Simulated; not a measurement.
# Al2H2SeO at 2 levels of theory: results, times and hardware

Al2H2SeO has 6 atoms, and is taken here as neutral and with spin multiplicity 1. A run at the r²SCAN-D4/def2-SVP level (92 basis functions) took 2.5 s, on 2 threads of an Arm Neoverse V2. Every run below took under ten seconds.

Neighbour distances: Al–Se 2.23 Å, Al–O 1.64 to 1.76 Å, Al–H 1.54 to 1.55 Å. Single points, computed with an electronic-structure code. Each run used 2 threads of an Arm Neoverse V2.
- r²SCAN-D4 (def2-SVP, 92 functions; no search from other starts): 2.5 s; energy −2962.29831 hartree
- HF (STO-3G, 43 functions): 0.16 s; energy −2926.58561 hartree

No cost ratio is given, since the runs differ in settings.

The r²SCAN-D4/def2-SVP run was launched with `dft run input.yaml --threads 2 --pin off --max-ram 4350MiB --events-out events.jsonl --progress --plain --runs-dir runs`.

Each time is the wall time of a single run on a host shared with other jobs, which makes it rough. The program was a development build of December 2026, and later builds may differ in speed. Unless noted, its times include a search for a lower state from other starts. Results belong to these settings; their convergence is not shown here.
